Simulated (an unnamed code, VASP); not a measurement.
# How long does r²SCAN take for AuSbBr4?

The system is a crystal of composition AuSbBr4. A relaxation of cell and atoms at the r²SCAN+rVV10 level (6 atoms, 6×6×6 k mesh) finished in 3.6 h in VASP, with 1 MPI rank on an Intel Xeon (Emerald Rapids).

Starting cell: 6 atoms, space group I-4, edges of 7.093 Å, angles of 130.8°, 130.8° and 72.1°, 33.33 Å³ per atom. Relaxation of cell and atoms, run with VASP 6.6.1. Settings: plane waves to 550 eV with PAW (Au, Br, Sb); a 6×6×6 k mesh; no spin polarisation. r²SCAN+rVV10 took 3.6 h with 1 MPI rank on an Intel Xeon (Emerald Rapids). Result: relaxed volume 32.29 Å³/atom, gap 1.88 eV.

The time of r²SCAN+rVV10 includes a first relaxation with PBE, which took 82 min.

Starting cell: 6 atoms, space group I-4, edges of 6.669 Å, angles of 121.9°, 121.9° and 86.8°, 33.92 Å³ per atom. Relaxation of cell and atoms, run with the unnamed code. Settings: plane waves to 420 eV with PAW; a 6×6×6 k mesh; no spin polarisation; PBEsol. Result: relaxed volume 33.33 Å³/atom, gap 1.80 eV.

Each step of the r²SCAN+rVV10 run was launched with `mpirun -np 1 vasp_std > vasp.out`.

Times are wall-clock times, each measured once on a host shared with other jobs, which makes it rough. The unnamed code was a development build of December 2026. Gaps are read on the k mesh, which can miss the band edges. The results hold for the settings shown, and need not be converged.
